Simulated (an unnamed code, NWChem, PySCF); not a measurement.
# The cost of calculations on CH5AlClN

CH5AlClN has 9 atoms, and is taken here as neutral and with spin multiplicity 1. A run at the CCSD(T)/def2-TZVPP level (216 basis functions) needed 74 s in the unnamed code, on 4 threads of an Intel Xeon at 2.5 GHz.

Neighbour distances include: Al–Cl 2.14 Å, Al–N 1.88 Å, C–N 1.46 Å, Al–H 1.70 Å. The geometry comes from a search for a transition state. Single points, run with the unnamed code. Each one ran with 4 threads of an Intel Xeon at 2.5 GHz.

| Method | Basis | Energy (hartree) | Correlation energy (hartree) | HOMO–LUMO gap (eV) | Wall time | Notes |
| --- | --- | --- | --- | --- | --- | --- |
| BLYP-D4 | def2-TZVPP (216 functions) | −798.53303 | – | – | 3.3 s |  |
| PBE-D4 | def2-TZVPP (216 functions) | −798.11844 | – | – | 3.3 s |  |
| B97M-V | def2-TZVPP (216 functions) | −798.37000 | – | – | 10 s |  |
| r²SCAN-D4 | def2-TZVPP (216 functions) | −798.44493 | – | – | 5.5 s |  |
| HF | STO-3G (33 functions) | −787.58232 | – | – | 0.26 s |  |
| B3LYP-D4 | def2-TZVPP (216 functions) | −798.60795 | – | – | 4.2 s |  |
| PBE0-D4 | def2-TZVPP (216 functions) | −798.17837 | – | 3.74 | 4.5 s |  |
| ωB97M-V | def2-TZVPP (216 functions) | −798.46197 | – | – | 11 s |  |
| B2PLYP | def2-TZVPP (216 functions) | −798.22379 | – | – | 7.5 s | 12 frozen orbitals |
| MP2 | def2-QZVPP (404 functions) | −797.43687 | −0.73965 | – | 34 s | 12 frozen orbitals |
| RPA@PBE | def2-TZVPP (216 functions) | −797.76480 | −1.13788 | – | 9.5 s | 12 frozen orbitals |
| CCSD(T) | def2-TZVPP (216 functions) | −797.43252 | −0.75998 | – | 74 s | 12 frozen orbitals |

On like hardware and at like settings, B2PLYP/def2-TZVPP took about 2.2 times as long as PBE-D4/def2-TZVPP, RPA@PBE/def2-TZVPP about 2.9 times and CCSD(T)/def2-TZVPP about 22 times. No ratio to PBE-D4/def2-TZVPP is drawn for MP2/def2-QZVPP, since the runs differ in settings.

Another geometry was used too. Neighbour distances include: Al–Cl 2.11 Å, Al–N 1.77 Å, C–N 1.44 Å, Al–H 1.57 Å. NMR calculations, computed with PySCF 2.14.0 (with in-house routines). Settings: pcSseg-2 (228 functions); density fitting. Hardware for each run: 1 thread of an Arm Neoverse V1.

| Method | Mean C shielding (ppm) | Mean H shielding (ppm) | HOMO–LUMO gap (eV) |
| --- | --- | --- | --- |
| PBE | 146.6 | 28.08 | 4.48 |
| PBE0 | 152.5 | 28.32 | 6.50 |

Another geometry was used too. Neighbour distances include: Al–Cl 2.10 Å, Al–N 1.76 Å, C–N 1.45 Å, Al–H 1.57 Å. Single points with forces, run with NWChem 7.3.0.

| Method | Basis | Energy (hartree) | HOMO–LUMO gap (eV) | Dipole (D) |
| --- | --- | --- | --- | --- |
| BLYP | 3-21G | −794.43754 | – | – |
| r²SCAN | 6-31G** (89 functions) | −798.44063 | 5.13 | 2.68 |
| PBE0 | def2-SVP | −797.91737 | – | – |

No ratio to BLYP/3-21G is drawn for r²SCAN/6-31G** or PBE0/def2-SVP, since the runs differ in hardware and settings.

The CCSD(T)/def2-TZVPP run was launched with `dft run in.yaml --threads 4 --pin off --events-out ev --progress --plain --max-ram 9574MiB`.

Times are wall-clock times, each measured once on a shared host, where other jobs can slow it. The times of the unnamed code are those of a development build of December 2026. Unless noted, its times include a search for a lower state from other starts. Results belong to these settings; their convergence is not shown here.
